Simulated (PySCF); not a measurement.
# C3H7BFO2 at 2 levels of theory: results, times and hardware

C3H7BFO2 (SMILES CC1CO[BH-](F)O1) has 14 atoms, and is taken here with a charge of −1 and with spin multiplicity 1. A TDDFT calculation at the PBE0/def2-SVPD level (205 basis functions) needed 27 s in PySCF, on 1 thread of an Arm Neoverse V2. Every run below took under a minute.

Neighbour distances include: C–O 1.38 to 1.39 Å, B–F 1.44 Å, B–O 1.49 Å, C–C 1.53 to 1.56 Å. TDDFT calculations with polarisability, run with PySCF 2.14.0 (with in-house routines). Settings: def2-SVPD (205 functions); density fitting. Hardware for each run: 1 thread of an Arm Neoverse V2.

| Method | Lowest singlet excitation (eV) | HOMO–LUMO gap (eV) | Wall time | Notes |
| --- | --- | --- | --- | --- |
| PW91 | 5.03 | 5.01 | 18 s | 1 singlet and 5 triplets; Tamm–Dancoff; continuum solvent, methanol |
| PBE0 | 5.32 | 6.29 | 27 s | 6 singlets and 2 triplets |

No cost ratio is given, since the runs differ in settings.

Times are wall-clock times, each measured once on a host shared with other jobs, which makes it rough. Results belong to these settings; their convergence is not shown here.
